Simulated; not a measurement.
# The cost of calculations on C4H9GeNSi

C4H9GeNSi (SMILES [SiH3]n1ccc[c]1[GeH3]) has 16 atoms, and is taken here as neutral and with spin multiplicity 1. A run at the CCSD(T)/def2-SVP level (165 basis functions) finished in 2.7 min, on 2 threads of an Intel Xeon at 2.5 GHz (Skylake/Cascade Lake). Every run below took under five minutes.

Neighbour distances include: Ge–C 1.93 Å, Si–N 1.77 Å, C–N 1.38 to 1.39 Å, C–C 1.37 to 1.42 Å. Single points, computed with an electronic-structure code. Hardware for each run: 2 threads of an Intel Xeon at 2.5 GHz (Skylake/Cascade Lake).
- MP2 (def2-TZVPP, 371 functions; 19 frozen orbitals): 60 s; energy −2576.77429 hartree, correlation energy −1.23398 hartree
- CCSD(T) (def2-SVP, 165 functions; 19 frozen orbitals): 2.7 min; energy −2576.06501 hartree, correlation energy −1.12279 hartree

No ratio is drawn from the two times, since the runs differ in settings.

Another geometry was used too. Neighbour distances include: Ge–C 1.92 Å, Si–N 1.75 Å, C–N 1.37 to 1.38 Å, C–C 1.36 to 1.41 Å. Single point, computed with an electronic-structure code. Settings: def2-SVP (165 functions); no search from other starts. r²SCAN-D4 took 7.5 s on 2 threads of an Intel Xeon at 2.5 GHz (Skylake/Cascade Lake). Result: energy −2578.41581 hartree, HOMO–LUMO gap 5.00 eV.

The CCSD(T)/def2-SVP run was launched with `dft run input.yaml --threads 2 --pin off --max-ram 5220MiB --events-out events.jsonl --progress --plain --runs-dir runs`.

Each time is the wall time of a single run on a shared host, where other jobs can slow it. The program was a development build of December 2026, and later builds may differ in speed. Unless noted, its times include a search for a lower state from other starts. The results hold for the settings shown, and need not be converged.
